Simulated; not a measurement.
# Nb2O2: results and run times by method

Nb2O2 has 4 atoms, and is taken here with a charge of −1 and with spin multiplicity 2. A run at the CCSD(T)/def2-SVPD level (114 basis functions) needed 1.7 min, on 4 threads of an Arm Neoverse V2, building on an earlier run. Every run below took under five minutes.

Neighbour distances: Nb–Nb 2.57 Å, Nb–O 1.70 Å. Single points, computed with an electronic-structure code. Settings: unrestricted; no search from other starts. Hardware for each run: 4 threads of an Arm Neoverse V2.

| Method | Basis | Energy (hartree) | Correlation energy (hartree) | Wall time | Notes |
| --- | --- | --- | --- | --- | --- |
| PBE-D4 | def2-TZVPD (160 functions) | −264.44502 | – | 9.5 s | core potential; started from an earlier run |
| revPBE-D4 | def2-TZVPD (160 functions) | −264.60981 | – | 9.0 s | core potential; started from an earlier run |
| r²SCAN-D4 | def2-TZVPD (160 functions) | −264.50787 | – | 22 s | core potential; started from an earlier run |
| HF | STO-3G (64 functions) | −7579.51964 | – | 1.7 s |  |
| BHLYP-D4 | def2-TZVPD (160 functions) | −264.18885 | – | 13 s | core potential; started from an earlier run |
| LC-ωPBE | def2-TZVPD (160 functions) | −264.38694 | – | 11 s | core potential; started from an earlier run |
| PBE0-D4 | def2-TZVPD (160 functions) | −264.32234 | – | 11 s | core potential; started from an earlier run |
| B2PLYP | def2-TZVPD (160 functions) | −264.21405 | – | 11 s | 2 frozen orbitals; core potential; started from an earlier run |
| MP2 | def2-TZVPD (160 functions) | −263.74396 | −1.21141 | 3.2 s | 2 frozen orbitals; core potential; started from an earlier run |
| RPA@PBE | def2-TZVPD (160 functions) | −264.23894 | −1.88199 | 7.5 s | 2 frozen orbitals; core potential; started from an earlier run |
| CCSD(T) | def2-SVPD (114 functions) | −263.38003 | −1.05805 | 1.7 min | 2 frozen orbitals; core potential; started from an earlier run |

No ratio to PBE-D4/def2-TZVPD is drawn for the higher levels, because of different settings or a start from an earlier run. The highest filled level lies above zero in at least one run, where the extra charge is then held only by the finite basis. ⟨S²⟩ of the unrestricted determinant reaches 3.00, against 0.75 for a pure spin state. The T1 diagnostic reaches 0.072, so coupled cluster is less dependable here than usual.

The CCSD(T)/def2-SVPD run was launched with `dft run in.yaml --threads 4 --pin off --events-out ev --progress --plain --max-ram 3916MiB`.

Times are wall-clock times, each measured once on a host shared with other jobs, which makes it rough. The program was a development build of December 2026, and later builds may differ in speed. The results hold for the settings shown, and need not be converged.
